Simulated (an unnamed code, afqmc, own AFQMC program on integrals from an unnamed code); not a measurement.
The cost of calculations on CHf

CHf has 2 atoms, and is taken here as neutral and with spin multiplicity 7, which need not be its ground state. A run at the CCSDT(Q)/def2-TZVPP level (87 basis functions) took 47 s in the unnamed code, on one NVIDIA H100 GPU and 2 threads of an AMD EPYC 7R13 (Zen 3).

Neighbour distances: Hf–C 2.09 Å. Single points, computed with the unnamed code. Settings: unrestricted; core potential.

Method    Basis                       Energy (hartree)  Correlation energy (hartree)  Wall time  Hardware                                            Notes
PBE       def2-TZVPP (87 functions)   −85.76529         –                             18 s       1 thread, AMD EPYC 7R13 (Zen 3)
r²SCAN    def2-TZVPP (87 functions)   −85.80938         –                             33 s       1 thread, AMD EPYC 7R13 (Zen 3)
HF        def2-TZVPP (87 functions)   −85.13870         –                             4.5 s      1 thread, AMD EPYC 7R13 (Zen 3)
B3LYP     def2-TZVPP (87 functions)   −85.80890         –                             7.0 s      1 thread, AMD EPYC 7R13 (Zen 3)
PBE0      def2-TZVPP (87 functions)   −85.74096         –                             7.5 s      1 thread, AMD EPYC 7R13 (Zen 3)
ωB97M-V   def2-TZVPP (87 functions)   −85.69937         –                             31 s       1 thread, AMD EPYC 7R13 (Zen 3)
B2PLYP    def2-TZVPP (87 functions)   −85.58547         –                             12 s       1 thread, AMD EPYC 7R13 (Zen 3)                     5 frozen orbitals
RPA@PBE   def2-TZVPP (87 functions)   −85.40623         −0.29886                      22 s       1 thread, AMD EPYC 7R13 (Zen 3)                     5 frozen orbitals
CCSD(T)   def2-TZVPP (87 functions)   −85.28266         −0.14396                      62 s       1 thread, AMD EPYC 7R13 (Zen 3)                     5 frozen orbitals
CCSD(T)   def2-QZVPP (138 functions)  −85.29253         −0.15114                      50 s       1 × NVIDIA H100 + 2 threads, AMD EPYC 7R13 (Zen 3)  5 frozen orbitals
CCSDT(Q)  def2-TZVPP (87 functions)   −85.28391         −0.14520                      47 s       1 × NVIDIA H100 + 2 threads, AMD EPYC 7R13 (Zen 3)  5 frozen orbitals

No ratio to PBE/def2-TZVPP is drawn for the higher levels, because of different hardware or settings or searches for a lower state. CCSDT(Q)/def2-TZVPP lies 1.25 millihartree below CCSD(T)/def2-TZVPP. The T1 diagnostic reaches 0.045, so coupled cluster is less dependable here than usual.

The geometry is the same as above. Single point, computed with afqmc (an in-house AFQMC program). Settings: def2-SVP (46 functions); unrestricted; 8 correlated electrons; integrals made beforehand. AFQMC/HF (phaseless, with the HF trial state; statistical error 1.45 millihartree) result: energy −85.18852 hartree.

The CCSDT(Q)/def2-TZVPP run was launched with:
    dft run in.yaml --threads 2 --pin off --events-out ev --progress --plain --max-ram 24576MiB --backend cuda --devices 0, --max-vram 18GiB

Times are wall-clock times, each measured once on a host shared with other jobs, which makes it rough. Other jobs may have used the GPU too. The times of the unnamed code are those of a development build of December 2026. Unless noted, its times include a search for a lower state from other starts. The results hold for the settings shown, and need not be converged.
